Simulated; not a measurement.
The cost of calculations on CH5ClSi

CH5ClSi has 8 atoms, and is taken here with a charge of −1 and with spin multiplicity 2. A run at the PBE0/def2-TZVPD level (171 basis functions) finished in 28 s, on 1 thread of an Intel Xeon at 2.5 GHz (Skylake/Cascade Lake). Every run below took under a minute.

Neighbour distances: Si–Cl 2.08 Å, Si–C 1.87 Å, Si–H 1.49 Å, C–H 1.10 Å. Single point, computed with an electronic-structure code. Settings: def2-TZVPD (171 functions); unrestricted; no search from other starts. PBE0 took 28 s on 1 thread of an Intel Xeon at 2.5 GHz (Skylake/Cascade Lake). Result: energy −790.53706 hartree.

Another geometry was used too. Neighbour distances: Si–Cl 2.06 Å, Si–C 1.86 Å, Si–H 1.48 Å, C–H 1.09 Å. Single point with forces, computed with an electronic-structure code. Settings: def2-TZVP (135 functions); unrestricted; no search from other starts; density fitting. LC-ωPBE took 1.9 s on 4 threads of an Arm Neoverse V2. Result: energy −790.58209 hartree.

The PBE0/def2-TZVPD run was launched with:
    dft run input.yaml --threads 1 --pin off --max-ram 2610MiB --events-out events.jsonl --progress --plain --runs-dir runs

Each time is the wall time of a single run on a host shared with other jobs, which makes it rough. The program was a development build of December 2026, and later builds may differ in speed. Results belong to these settings; their convergence is not shown here.
